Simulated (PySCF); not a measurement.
# How long does ωB97X take for PrB3H12?

PrB3H12 has 16 atoms, and is taken here as neutral and with spin multiplicity 1. A run at the ωB97X level (135 basis functions) needed 8.0 s in PySCF, on 4 threads of an Arm Neoverse V2, building on an earlier run.

Neighbour distances: Pr–B 2.55 Å, Pr–H 2.35 to 2.38 Å, B–H 1.21 to 1.26 Å. Single points with forces, run with PySCF 2.14.0. Settings: Pr lcecp-1-SVP with ECP48, B def2-SVP, H def2-SVP (135 functions); density fitting; 2 f electrons in the core, outside the multiplicity; started from an earlier run. Each run used 4 threads of an Arm Neoverse V2.

| Method | Energy (hartree) | HOMO–LUMO gap (eV) | Wall time |
| --- | --- | --- | --- |
| revPBE | −114.62923 | 4.51 | 6.2 s |
| ωB97X | −114.59888 | 10.91 | 8.0 s |

No ratio is drawn from the two times, because of a start from an earlier run.

The ωB97X run was launched with `OMP_NUM_THREADS=4 python run.py`.

Each time is the wall time of a single run on a host shared with other jobs, which makes it rough. Results belong to these settings; their convergence is not shown here.
